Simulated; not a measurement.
# The cost of calculations on LuSc3N4

The system is a crystal of composition LuSc3N4. A run at the r²SCAN level (8 atoms, 8×8×8 k mesh) finished in 21 s, on 2 threads of an Arm Neoverse V2. Every run below took under a minute.

Cell: 8 atoms, space group I4/mmm, edges of 5.583 Å, angles of 131.7°, 131.7° and 70.7°, 11.87 Å³ per atom. Single points with forces, stress and bands on a path, computed with an electronic-structure code. Settings: an 8×8×8 k mesh; no spin polarisation. Each one ran with 2 threads of an Arm Neoverse V2.
- PBE (plane waves to 420 eV with PAW): 9.9 s; no gap, pressure 2.1 GPa, largest force 0.018 eV/Å
- r²SCAN (plane waves to 500 eV with PAW): 21 s; gap 0.20 eV, pressure 0.0 GPa, largest force 0.002 eV/Å

No ratio is drawn from the two times, since the runs differ in settings.

The r²SCAN run was launched with `dft run input.yaml --threads 2 --pin off --max-ram 3686MiB --backend cpu --events-out ev --progress --plain --runs-dir out`.

Each time is the wall time of a single run on a shared host, where other jobs can slow it. The times of the program are those of a development build of December 2026. Gaps are read on the k mesh, which can miss the band edges. The results hold for the settings shown, and need not be converged.
